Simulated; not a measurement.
# C7H7NO: results and run times by method

C7H7NO (SMILES C#CC1COCC1C#N) has 16 atoms, and is taken here as neutral and with spin multiplicity 1. A run at the CCSD(T)/def2-SVP level (161 basis functions) took 34 s, on 2 threads of an Intel Xeon 6975P-C (Granite Rapids). Every run below took under a minute.

Neighbour distances: C–O 1.41 Å, C–N 1.16 Å, C–C 1.21 to 1.57 Å, C–H 1.07 to 1.11 Å. Single points, computed with an electronic-structure code. Hardware for each run: 2 threads of an Intel Xeon 6975P-C (Granite Rapids).
- MP2 (def2-TZVPP, 377 functions; 9 frozen orbitals): 15 s; energy −400.05234 hartree, correlation energy −1.53066 hartree
- CCSD(T) (def2-SVP, 161 functions; 9 frozen orbitals): 34 s; energy −399.42463 hartree, correlation energy −1.35650 hartree

No cost ratio is given, since the runs differ in settings.

Another geometry was used too. Neighbour distances: C–O 1.41 to 1.42 Å, C–N 1.14 Å, C–C 1.20 to 1.55 Å, C–H 1.05 to 1.10 Å. Single point, computed with an electronic-structure code. Settings: def2-SVP (161 functions); no search from other starts. r²SCAN-D4 took 2.0 s on 2 threads of an Intel Xeon 6975P-C (Granite Rapids). Result: energy −400.29281 hartree, HOMO–LUMO gap 6.06 eV.

The CCSD(T)/def2-SVP run was launched with `dft run input.yaml --threads 2 --pin off --max-ram 5220MiB --events-out events.jsonl --progress --plain --runs-dir runs`.

Times are wall-clock times, each measured once on a shared host, where other jobs can slow it. The program was a development build of December 2026, and later builds may differ in speed. Unless noted, its times include a search for a lower state from other starts. The results hold for the settings shown, and need not be converged.
